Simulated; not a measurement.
# What PBEsol and r²SCAN cost for Cu3TlS2

The system is a crystal of composition Cu3TlS2. A relaxation of cell and atoms at the r²SCAN+rVV10 level (6 atoms, 6×6×6 k mesh) finished in 2.2 min, on 2 threads of an Intel Xeon at 2.5 GHz (Skylake/Cascade Lake). Every run below took under five minutes.

Starting cell: 6 atoms, space group P6/mmm, edges of 5.773, 5.773 and 3.411 Å, angles of 90°, 90° and 120°, 16.41 Å³ per atom. Relaxation of cell and atoms, run with an electronic-structure code. Settings: plane waves to 500 eV with PAW; a 6×6×6 k mesh; no spin polarisation. r²SCAN+rVV10 took 2.2 min on 2 threads of an Intel Xeon at 2.5 GHz (Skylake/Cascade Lake). Result: relaxed volume 16.87 Å³/atom, no gap.

Starting cell: 6 atoms, space group P6/mmm, edges of 5.907, 5.907 and 3.561 Å, angles of 90°, 90° and 120°, 17.94 Å³ per atom. Relaxation of cell and atoms, computed with an electronic-structure code. Settings: plane waves to 420 eV with PAW; a 6×6×6 k mesh; no spin polarisation. PBEsol took 47 s on 2 threads of an Intel Xeon at 2.5 GHz (Skylake/Cascade Lake). Result: relaxed volume 16.41 Å³/atom, no gap.

The r²SCAN+rVV10 run was launched with `dft run input.yaml --threads 2 --pin off --max-ram 2211MiB --backend cpu --events-out ev --progress --plain --runs-dir out`.

Each time is the wall time of a single run on a shared host, where other jobs can slow it. The program was a development build of December 2026, and later builds may differ in speed. Results belong to these settings; their convergence is not shown here.
